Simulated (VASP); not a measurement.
# The cost of calculations on ZrB

The system is a crystal of composition ZrB. A relaxation of cell and atoms at the r²SCAN level (4 atoms, 7×7×4 k mesh) took 12 min in VASP, with 1 MPI rank on an Intel Xeon.

Starting cell: 4 atoms, space group P6_3/mmc, edges of 3.470, 3.470 and 5.552 Å, angles of 90°, 90° and 120°, 14.47 Å³ per atom. Relaxations of cell and atoms, run with VASP 6.6.1. Settings: no spin polarisation.

| Method | Basis | k mesh | Relaxed volume (Å³/atom) | Gap (eV) | Wall time | Hardware |
| --- | --- | --- | --- | --- | --- | --- |
| PBE | PAW (B, Zr_sv), 500 eV | 8×8×5 | 15.38 | none | 3.4 min | 1 MPI rank, Intel Xeon Platinum 8481C (Sapphire Rapids) |
| r²SCAN | PAW (B, Zr_sv), 550 eV | 7×7×4 | 15.45 | none | 12 min | 1 MPI rank, Intel Xeon |

No ratio is drawn from the two times, since the runs differ in hardware and settings. The time of r²SCAN includes a first relaxation with PBE, which took 2.4 min.

Each step of the r²SCAN run was launched with `mpirun -np 1 vasp_std > vasp.out`.

Times are wall-clock times, each measured once on a host shared with other jobs, which makes it rough. The results hold for the settings shown, and need not be converged.
